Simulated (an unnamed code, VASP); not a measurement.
# What PBE and HSE06 cost for BSi24O48

The system is a supercell of composition BSi24O48 with a charge of +1 per cell. A run at the HSE06 level (73 atoms, 1×1×1 k mesh) finished in 5.5 s in the unnamed code, on one NVIDIA H100 GPU and 4 threads of an AMD EPYC 7R13 (Zen 3), building on an earlier run.

Cell: 73 atoms, edges of 10.042, 10.042 and 11.019 Å, angles of 90°, 90° and 120°, 13.18 Å³ per atom. Single points with forces, computed with the unnamed code. Settings: a 1×1×1 k mesh; no spin polarisation. Each one ran with one NVIDIA H100 GPU and 4 threads of an AMD EPYC 7R13 (Zen 3).
- PBE (plane waves to 420 eV with PAW (an earlier set); started from an earlier run): 1.5 s; gap 3.17 eV, largest force 0.032 eV/Å
- r²SCAN (plane waves to 500 eV with PAW (an earlier set)): 2.2 s; gap 3.70 eV, largest force 0.336 eV/Å
- HSE06 (plane waves to 420 eV with PAW (an earlier set); started from an earlier run; also populations and analysis of states): 5.5 s; gap 4.71 eV, largest force 0.493 eV/Å

No ratio to PBE is drawn for r²SCAN or HSE06, since the runs differ in settings. The gap is 1.54 eV wider with HSE06 than with PBE.

The cell is the same as above. Single points with forces and stress, computed with VASP 6.6.1. Settings: a 1×1×1 k mesh; no spin polarisation.
- PBE (plane waves to 520 eV with PAW (B, O, Si); also fields on a grid): largest force 0.168 eV/Å
- r²SCAN (plane waves to 580 eV with PAW (B, O, Si)): largest force 0.344 eV/Å
- HSE06 (plane waves to 520 eV with PAW (B, O, Si); PRECFOCK = Fast): largest force 0.434 eV/Å

Each step of the HSE06 (VASP) run was launched with `mpirun -np 4 vasp_gam > vasp.out`.

Each time is the wall time of a single run on a host shared with other jobs, which makes it rough. Other jobs may have used the GPU too. The unnamed code was a development build of December 2026, and later builds may differ in speed. Gaps lie between the cell's highest filled and lowest empty level on the k mesh. The 1×1×1 mesh is coarse, and a denser one would cost more. Results belong to these settings; their convergence is not shown here.
